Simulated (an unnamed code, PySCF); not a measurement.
# What B97-D and B3LYP cost for C3H5N3

C3H5N3 (SMILES Cn1cnnc1) has 11 atoms, and is taken here as neutral and with spin multiplicity 1. An NMR calculation at the B3LYP/pcSseg-2 level (286 basis functions) finished in 23 s in PySCF, on 1 thread of an Arm Neoverse V2. Every run below took under a minute.

Neighbour distances: N–N 1.36 Å, C–N 1.31 to 1.44 Å, C–H 1.09 to 1.10 Å. NMR calculations, run with PySCF 2.14.0 (with in-house routines). Settings: pcSseg-2 (286 functions); density fitting. Each run used 1 thread of an Arm Neoverse V2.

| Method | Mean C shielding (ppm) | Mean H shielding (ppm) | HOMO–LUMO gap (eV) | Wall time |
| --- | --- | --- | --- | --- |
| B97-D | 73.1 | 26.12 | 4.86 | 36 s |
| KT2 | 79.7 | 25.87 | 5.10 | 36 s |
| B3LYP | 68.8 | 26.09 | 6.83 | 23 s |
| B97-2 | 74.8 | 26.08 | 7.04 | 23 s |
| PBE0 | 73.8 | 25.95 | 7.37 | 23 s |

On like hardware and at like settings, PBE0 took about 0.64 times as long as B97-D. A ratio under one can come from fewer iterations or a quieter host.

Another geometry was used too. Neighbour distances: N–N 1.34 Å, C–N 1.30 to 1.43 Å, C–H 1.07 to 1.09 Å. Single point, run with the unnamed code. Settings: def2-SVP (109 functions); no search from other starts. r²SCAN-D4 result: energy −281.18374 hartree.

The r²SCAN-D4/def2-SVP run was launched with `dft run input.yaml --threads 2 --pin off --max-ram 4350MiB --events-out events.jsonl --progress --plain --runs-dir runs`.

Times are wall-clock times, each measured once on a host shared with other jobs, which makes it rough. The results hold for the settings shown, and need not be converged.
